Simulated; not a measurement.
# Timings for MoP4: PBE, r²SCAN and more

The system is a crystal of composition MoP4. A relaxation of cell and atoms at the r²SCAN level (10 atoms, 4×4×4 k mesh) finished in 72 s, on 2 threads of an Arm Neoverse V2. Every run below took under five minutes.

Starting cell: 10 atoms, space group C2/c, edges of 6.171, 6.171 and 5.820 Å, angles of 98.7°, 98.7° and 129°, 16.12 Å³ per atom. Relaxations of cell and atoms, computed with an electronic-structure code. Settings: a 4×4×4 k mesh; no spin polarisation. Each one ran with 2 threads of an Arm Neoverse V2.
- PBE (plane waves to 420 eV with PAW): 28 s; relaxed volume 16.41 Å³/atom, no gap
- PBEsol (plane waves to 420 eV with PAW): 31 s; relaxed volume 15.92 Å³/atom, no gap
- r²SCAN (plane waves to 500 eV with PAW): 72 s; relaxed volume 16.29 Å³/atom, no gap

No ratio to PBE is drawn for r²SCAN, since the runs differ in settings.

The r²SCAN run was launched with `dft run input.yaml --threads 2 --pin off --max-ram 5120MiB --backend cpu --events-out ev --progress --plain --runs-dir out`.

Times are wall-clock times, each measured once on a host shared with other jobs, which makes it rough. The program was a development build of December 2026, and later builds may differ in speed. Results belong to these settings; their convergence is not shown here.
